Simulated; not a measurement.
# How long does CCSD(T) take for C3H5ClO2?

C3H5ClO2 (SMILES CC(Cl)=C(O)O) has 11 atoms, and is taken here as neutral and with spin multiplicity 1. A run at the CCSD(T)/def2-TZVPP level (267 basis functions) finished in 60 s, on 4 threads of an Intel Xeon 6975P-C (Granite Rapids).

Neighbour distances include: C–Cl 1.73 Å, C–O 1.34 to 1.35 Å, C–C 1.34 to 1.49 Å, O–H 0.96 Å. Single points, run with an electronic-structure code. Each run used 4 threads of an Intel Xeon 6975P-C (Granite Rapids).

| Method | Basis | Energy (hartree) | Correlation energy (hartree) | HOMO–LUMO gap (eV) | Dipole (D) | Wall time | Notes |
| --- | --- | --- | --- | --- | --- | --- | --- |
| PBE-D4 | def2-TZVPP (267 functions) | −727.59679 | – | 4.34 | 3.12 | 1.7 s | also forces |
| r²SCAN-D4 | def2-TZVPP (267 functions) | −727.91277 | – | 5.21 | 3.25 | 2.6 s | also forces |
| PBE0-D4 | def2-TZVPP (267 functions) | −727.64095 | – | 6.43 | – | 2.0 s |  |
| ωB97M-V | def2-TZVPP (267 functions) | −727.96569 | – | 10.14 | 3.21 | 6.0 s | also forces |
| ωB97X-V | def2-TZVPP (267 functions) | −727.92926 | – | 10.67 | – | 4.1 s |  |
| B2PLYP | def2-TZVPP (267 functions) | −727.74878 | – | – | – | 3.7 s | 10 frozen orbitals |
| MP2 | def2-QZVPP (505 functions) | −727.11065 | −1.24778 | – | – | 18 s | 10 frozen orbitals |
| CCSD(T) | def2-TZVPP (267 functions) | −727.08096 | −1.24317 | – | – | 60 s | 10 frozen orbitals |

On like hardware and at like settings, r²SCAN-D4/def2-TZVPP took about 1.5 times as long as PBE-D4/def2-TZVPP, and ωB97M-V/def2-TZVPP about 3.5 times. No ratio to PBE-D4/def2-TZVPP is drawn for the other higher levels, since the runs differ in settings.

The CCSD(T)/def2-TZVPP run was launched with `dft run in.yaml --threads 4 --pin off --events-out ev --progress --plain --max-ram 10444MiB`.

Times are wall-clock times, each measured once on a host shared with other jobs, which makes it rough. The times of the program are those of a development build of December 2026. Unless noted, its times include a search for a lower state from other starts. The results hold for the settings shown, and need not be converged.
